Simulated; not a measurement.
# Timings for C2H7NS: BLYP, CCSD(T) and more

C2H7NS (SMILES CSCN) has 11 atoms, and is taken here as neutral and with spin multiplicity 1. A run at the CCSD(T)/def2-TZVPP level (233 basis functions) took 7.8 min, on 2 threads of an Arm Neoverse V1.

Neighbour distances: C–S 1.80 to 1.83 Å, C–N 1.43 Å, N–H 1.01 Å, C–H 1.09 Å. Single points, computed with an electronic-structure code. Each run used 2 threads of an Arm Neoverse V1.

| Method | Basis | Energy (hartree) | Correlation energy (hartree) | HOMO–LUMO gap (eV) | Dipole (D) | Wall time | Notes |
| --- | --- | --- | --- | --- | --- | --- | --- |
| BLYP-D4 | def2-TZVPP (233 functions) | −533.37591 | – | 4.94 | – | 3.1 s |  |
| revPBE-D4 | def2-TZVPP (233 functions) | −533.34256 | – | 5.08 | – | 2.9 s |  |
| B97M-V | def2-TZVPP (233 functions) | −533.31952 | – | 5.59 | – | 13 s |  |
| r²SCAN-D4 | def2-TZVPP (233 functions) | −533.32258 | – | 5.71 | 1.59 | 7.0 s | also forces |
| BHLYP-D4 | def2-TZVPP (233 functions) | −533.34885 | – | 8.95 | – | 3.9 s |  |
| HSE06-D4 | def2-TZVPP (233 functions) | −533.12021 | – | 6.39 | – | 4.3 s |  |
| PBE0-D4 | def2-TZVPP (233 functions) | −533.13603 | – | 7.17 | – | 4.0 s |  |
| B2PLYP | def2-TZVPP (233 functions) | −533.18031 | – | – | – | 7.5 s | 8 frozen orbitals |
| MP2 | def2-QZVPP (451 functions) | −532.66790 | −0.80249 | – | – | 34 s | 8 frozen orbitals |
| RPA@PBE | def2-TZVPP (233 functions) | −533.05041 | −1.24704 | – | – | 7.5 s | 8 frozen orbitals |
| CCSD(T) | def2-TZVPP (233 functions) | −532.67403 | −0.82673 | – | – | 7.8 min | 8 frozen orbitals |

On like hardware and at like settings, B2PLYP/def2-TZVPP took about 2.4 times as long as BLYP-D4/def2-TZVPP, RPA@PBE/def2-TZVPP about 2.4 times and CCSD(T)/def2-TZVPP about 150 times. No ratio to BLYP-D4/def2-TZVPP is drawn for r²SCAN-D4/def2-TZVPP or MP2/def2-QZVPP, since the runs differ in settings.

The CCSD(T)/def2-TZVPP run was launched with `dft run in.yaml --threads 2 --pin off --events-out ev --progress --plain --max-ram 4352MiB`.

Times are wall-clock times, each measured once on a shared host, where other jobs can slow it. The program was a development build of December 2026, and later builds may differ in speed. Unless noted, its times include a search for a lower state from other starts. The results hold for the settings shown, and need not be converged.
